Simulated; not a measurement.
# How long does CCSD(T) take for C4H2BrClN2?

C4H2BrClN2 (SMILES Clc1cncnc1Br) has 10 atoms, and is taken here as neutral and with spin multiplicity 1. A run at the CCSD(T)/def2-SVP level (144 basis functions) took 75 s, on 2 threads of an Arm Neoverse V2.

Neighbour distances include: C–Br 1.88 Å, C–Cl 1.71 Å, C–N 1.31 to 1.33 Å, C–C 1.40 Å. Single points, computed with an electronic-structure code. Each one ran with 2 threads of an Arm Neoverse V2.

| Method | Basis | Energy (hartree) | Correlation energy (hartree) | Wall time | Notes |
| --- | --- | --- | --- | --- | --- |
| MP2 | def2-TZVPP (304 functions) | −3295.00854 | −1.47182 | 20 s | 20 frozen orbitals |
| CCSD(T) | def2-SVP (144 functions) | −3294.03088 | −1.26629 | 75 s | 20 frozen orbitals |

No cost ratio is given, since the runs differ in settings.

Another geometry was used too. Neighbour distances include: C–Br 1.89 Å, C–Cl 1.71 Å, C–N 1.31 to 1.32 Å, C–C 1.39 to 1.40 Å. Single point, computed with an electronic-structure code. Settings: def2-SVP (144 functions); no search from other starts. r²SCAN-D4 took 4.8 s on 2 threads of an Arm Neoverse V2. Result: energy −3296.64562 hartree, HOMO–LUMO gap 4.08 eV.

The CCSD(T)/def2-SVP run was launched with `dft run input.yaml --threads 2 --pin off --max-ram 5220MiB --events-out events.jsonl --progress --plain --runs-dir runs`.

Each time is the wall time of a single run on a shared host, where other jobs can slow it. The times of the program are those of a development build of December 2026. Unless noted, its times include a search for a lower state from other starts. Results belong to these settings; their convergence is not shown here.
